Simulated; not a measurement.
# The cost of calculations on CH7BO2Si

CH7BO2Si (SMILES BOCO[SiH3]) has 12 atoms, and is taken here as neutral and with spin multiplicity 3, which need not be its ground state. A run at the B3LYP/6-31G* level (93 basis functions) needed 30 s, on 1 thread of an Arm Neoverse V1.

Neighbour distances include: Si–O 1.66 Å, C–O 1.38 to 1.41 Å, B–O 1.35 Å, Si–H 1.48 to 1.49 Å. Single points, computed with an electronic-structure code. Settings: unrestricted.

| Method | Basis | Energy (hartree) | Dipole (D) | Wall time | Hardware | Notes |
| --- | --- | --- | --- | --- | --- | --- |
| r²SCAN+rVV10 | ANO-RCC-MB (36 functions) | −507.18918 | 3.00 | 20 s | 1 thread, Intel Xeon Platinum 8259CL (Cascade Lake) | density fitting; also forces |
| HF | 3-21G (63 functions) | −502.36153 | – | 9.6 s | 1 thread, Arm Neoverse V1 |  |
| B3LYP | 6-31G* (93 functions) | −506.93634 | – | 30 s | 1 thread, Arm Neoverse V1 |  |

No ratio to r²SCAN+rVV10/ANO-RCC-MB is drawn for B3LYP/6-31G*, since the runs differ in hardware and settings.

The B3LYP/6-31G* run was launched with `dft run molecule.yaml --threads 1 --pin off --max-ram 2610MiB --events-out events.jsonl --progress --plain --runs-dir runs`.

Each time is the wall time of a single run on a host shared with other jobs, which makes it rough. The times of the program are those of a development build of December 2026. Unless noted, its times include a search for a lower state from other starts. Results belong to these settings; their convergence is not shown here.
